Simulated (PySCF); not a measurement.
# C7H4BrN at 2 levels of theory: results, times and hardware

C7H4BrN (SMILES N#C[C]1C=CC(=[Br+])C=C1) has 13 atoms, and is taken here with a charge of +1 and with spin multiplicity 2. A run at the ωB97X-D3(BJ)/ma-def2-SVP level (200 basis functions) needed 24 s in PySCF, on 1 thread of an AMD EPYC 9R14 (Zen 4). Every run below took under a minute.

Neighbour distances: C–Br 1.82 Å, C–N 1.17 Å, C–C 1.37 to 1.43 Å, C–H 1.09 Å. Single points, run with PySCF 2.14.0 (with in-house routines). Settings: unrestricted; density fitting. Each run used 1 thread of an AMD EPYC 9R14 (Zen 4).
- B97-2 (def2-SV(P), 152 functions; continuum solvent, dimethylsulfoxide): 28 s; energy −2897.80481 hartree
- ωB97X-D3(BJ) (ma-def2-SVP, 200 functions; continuum solvent, dichloromethane): 24 s; energy −2897.29288 hartree

No ratio is drawn from the two times, since the runs differ in settings.

Each time is the wall time of a single run on a host shared with other jobs, which makes it rough. The results hold for the settings shown, and need not be converged.
